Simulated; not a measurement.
# The cost of calculations on CF8S

CF8S has 10 atoms, and is taken here with a charge of +1 and with spin multiplicity 2. A run at the B2PLYP/def2-TZVPP level took 27 s, on 8 threads of an Intel Xeon at 2.7 GHz. Every run below took under a minute.

Neighbour distances: S–F 1.57 to 1.58 Å, C–S 1.91 Å, C–F 1.32 Å. Single points, run with an electronic-structure code. Settings: def2-TZVPP; unrestricted. Each run used 8 threads of an Intel Xeon at 2.7 GHz.

| Method | Energy (hartree) | Wall time | Notes |
| --- | --- | --- | --- |
| PBE-D4 | −1233.96450 | 19 s |  |
| r²SCAN-D4 | −1234.54051 | 26 s |  |
| B3LYP-D4 | −1234.88138 | 23 s |  |
| PBE0-D4 | −1233.94958 | 18 s |  |
| ωB97M-V | −1234.66262 | 35 s |  |
| B2PLYP | −1234.28741 | 27 s | 14 frozen orbitals |

No ratio to PBE-D4 is drawn for the higher levels, because of searches for a lower state.

The B2PLYP run was launched with `dft run input.yaml --threads 8 --pin off --max-ram 22528MiB --backend cpu --events-out ev --progress --plain --runs-dir out`.

Times are wall-clock times, each measured once on a shared host, where other jobs can slow it. The program was a development build of December 2026, and later builds may differ in speed. Unless noted, its times include a search for a lower state from other starts. Results belong to these settings; their convergence is not shown here.
